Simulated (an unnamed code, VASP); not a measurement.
How long does r²SCAN take for Au2TeO3?

The system is a crystal of composition Au2TeO3. A relaxation of cell and atoms at the r²SCAN+rVV10 level (6 atoms, 10×10×10 k mesh) took 4.0 min in the unnamed code, on 2 threads of an Arm Neoverse V2.

Starting cell: 6 atoms, space group Immm, edges of 8.289 Å, angles of 159°, 153.1° and 34.4°, 15.43 Å³ per atom. Relaxation of cell and atoms, run with the unnamed code. Settings: plane waves to 500 eV with PAW; a 10×10×10 k mesh; no spin polarisation. r²SCAN+rVV10 took 4.0 min on 2 threads of an Arm Neoverse V2. Result: relaxed volume 15.21 Å³/atom, no gap.

The cell is the same as at the start above. Single point with forces and stress, computed with VASP 6.6.1. Settings: plane waves to 600 eV with PAW (Au, O, Te); an 8×8×8 k mesh; no spin polarisation; PBEsol. Result: no gap, pressure −0.1 GPa, largest force 0.025 eV/Å.

The r²SCAN+rVV10 run was launched with:
    dft run input.yaml --threads 2 --pin off --max-ram 2211MiB --backend cpu --events-out ev --progress --plain --runs-dir out

Times are wall-clock times, each measured once on a host shared with other jobs, which makes it rough. The unnamed code was a development build of December 2026, and later builds may differ in speed. Results belong to these settings; their convergence is not shown here.
